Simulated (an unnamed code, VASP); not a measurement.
How long does r²SCAN take for GaBBi2?

The system is a crystal of composition GaBBi2. A run at the r²SCAN level (4 atoms, 6×6×6 k mesh) finished in 19 min in VASP, with 1 MPI rank on an Intel Xeon Platinum 8488C (Sapphire Rapids).

Cell: 4 atoms, space group R3m, edges of 7.370 Å, angles of 33°, 26.35 Å³ per atom. Single points with forces and stress, computed with VASP 6.6.1. Settings: no spin polarisation.

Method  Basis                        k mesh  Gap (eV)  Pressure (GPa)  Largest force (eV/Å)  Wall time  Hardware                                                 Notes
LDA     PAW (B, Bi_d, Ga_d), 500 eV  4×4×4   none      −2.0            0.340                 75 s       1 MPI rank, Intel Xeon
PBE     PAW (B, Bi_d, Ga_d), 500 eV  6×6×6   none      1.7             0.284                 3.6 min    1 MPI rank, AMD EPYC (Zen 5)                             also fields on a grid
r²SCAN  PAW (B, Bi_d, Ga_d), 520 eV  6×6×6   none      0.0             0.009                 19 min     1 MPI rank, Intel Xeon Platinum 8488C (Sapphire Rapids)

No ratio to PBE is drawn for r²SCAN, since the runs differ in hardware and settings. The time of r²SCAN includes a first step with PBE, which took 3.9 min.

Starting cell: 4 atoms, space group R3m, edges of 7.487 Å, angles of 32.7°, 27.17 Å³ per atom. Relaxation of cell and atoms, computed with the unnamed code. Settings: plane waves to 500 eV with PAW; a 6×6×6 k mesh; no spin polarisation; r²SCAN. Result: relaxed volume 26.35 Å³/atom, no gap.

Each step of the r²SCAN (VASP) run was launched with:
    mpirun -np 1 vasp_std > vasp.out

Each time is the wall time of a single run on a host shared with other jobs, which makes it rough. Results belong to these settings; their convergence is not shown here.
